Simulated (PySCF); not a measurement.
# How long does PBE0 take for CH5ClMgO?

CH5ClMgO has 9 atoms, and is taken here as neutral and with spin multiplicity 1. An NMR calculation at the PBE0/pcSseg-2 level (213 basis functions) finished in 25 s in PySCF, on 1 thread of an Arm Neoverse V1.

Neighbour distances include: Mg–Cl 2.29 Å, Mg–O 2.08 Å, Mg–C 2.09 Å, O–H 0.96 to 0.97 Å. TDDFT calculation with polarisability, run with PySCF 2.14.0 (with in-house routines). Settings: def2-SVPD (131 functions); density fitting. CAM-B3LYP (6 singlets and 2 triplets) took 14 s on 1 thread of an Arm Neoverse V1. Result: lowest singlet excitation 5.61 eV, HOMO–LUMO gap 8.03 eV.

The geometry is the same as above. NMR calculation with field gradients, run with PySCF 2.14.0 (with in-house routines). Settings: pcSseg-2 (213 functions); density fitting. PBE0 took 25 s on 1 thread of an Arm Neoverse V1. Result: mean C shielding 210.3 ppm, mean H shielding 30.67 ppm, HOMO–LUMO gap 6.13 eV.

Times are wall-clock times, each measured once on a host shared with other jobs, which makes it rough. The results hold for the settings shown, and need not be converged.
